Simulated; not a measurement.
How long does r²SCAN take for Pb9?

The system is a slab of composition Pb9. A run at the r²SCAN level (9 atoms, 12×12×1 k mesh) finished in 50 s, on 2 threads of an Intel Xeon Platinum 8559C (Emerald Rapids). Every run below took under five minutes.

Starting cell: 9 atoms, edges of 3.490, 3.490 and 39.744 Å, angles of 90°. Relaxation of the atoms, run with an electronic-structure code. Settings: plane waves to 420 eV with PAW (an earlier set); a 12×12×1 k mesh; no spin polarisation. PBEsol took 73 s on 2 threads of an Intel Xeon Platinum 8559C (Emerald Rapids). Result: no gap.

Another structure of this composition: 9 atoms, edges of 3.534, 3.534 and 39.990 Å, angles of 90°. Single point with forces, run with an electronic-structure code. Settings: plane waves to 500 eV with PAW (an earlier set); a 12×12×1 k mesh; no spin polarisation. r²SCAN took 50 s on 2 threads of an Intel Xeon Platinum 8559C (Emerald Rapids). Result: no gap, largest force 0.458 eV/Å.

The r²SCAN run was launched with:
    dft run input.yaml --threads 2 --pin off --max-ram 6144MiB --backend cpu --events-out ev --progress --plain --runs-dir out

Times are wall-clock times, each measured once on a shared host, where other jobs can slow it. The program was a development build of December 2026, and later builds may differ in speed. The results hold for the settings shown, and need not be converged.
